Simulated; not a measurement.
# Cu4S3 at 9 levels of theory: results, times and hardware

Cu4S3 has 7 atoms, and is taken here as neutral and with spin multiplicity 1. A run at the CCSD(T)/def2-SVP level (178 basis functions) finished in 86 s, on 4 threads of an Arm Neoverse V1, building on an earlier run. Every run below took under five minutes.

Neighbour distances: Cu–Cu 2.29 to 3.27 Å, Cu–S 2.29 to 2.36 Å, S–S 2.28 Å. Single points, computed with an electronic-structure code. Settings: no search from other starts. Hardware for each run: 4 threads of an Arm Neoverse V1.

| Method | Basis | Energy (hartree) | Correlation energy (hartree) | HOMO–LUMO gap (eV) | Dipole (D) | Wall time | Notes |
| --- | --- | --- | --- | --- | --- | --- | --- |
| PBE-D4 | def2-TZVP (291 functions) | −7755.48998 | – | 1.61 | 1.18 | 12 s | started from an earlier run; also forces |
| revPBE-D4 | def2-TZVP (291 functions) | −7756.35991 | – | 1.63 | – | 9.5 s | started from an earlier run |
| r²SCAN-D4 | def2-TZVP (291 functions) | −7756.81977 | – | 1.90 | – | 26 s | started from an earlier run |
| HF | STO-3G (99 functions) | −7661.00139 | – | 5.72 | – | 10 s |  |
| B3LYP-D4 | def2-TZVP (291 functions) | −7757.17801 | – | 3.13 | – | 30 s | started from an earlier run |
| CAM-B3LYP-D4 | def2-TZVP (291 functions) | −7757.36227 | – | 5.71 | – | 29 s | started from an earlier run |
| PBE0-D4 | def2-TZVP (291 functions) | −7755.54410 | – | 3.62 | – | 35 s | started from an earlier run |
| MP2 | def2-TZVP (291 functions) | −7750.78897 | −2.29711 | – | – | 24 s | 51 frozen orbitals; started from an earlier run |
| CCSD(T) | def2-SVP (178 functions) | −7748.81545 | −1.63496 | – | – | 86 s | 51 frozen orbitals; started from an earlier run |

No ratio to PBE-D4/def2-TZVP is drawn for the higher levels, since the runs differ in settings.

The CCSD(T)/def2-SVP run was launched with `dft run in.yaml --threads 4 --pin off --events-out ev --progress --plain --max-ram 4787MiB`.

Times are wall-clock times, each measured once on a host shared with other jobs, which makes it rough. The program was a development build of December 2026, and later builds may differ in speed. The results hold for the settings shown, and need not be converged.
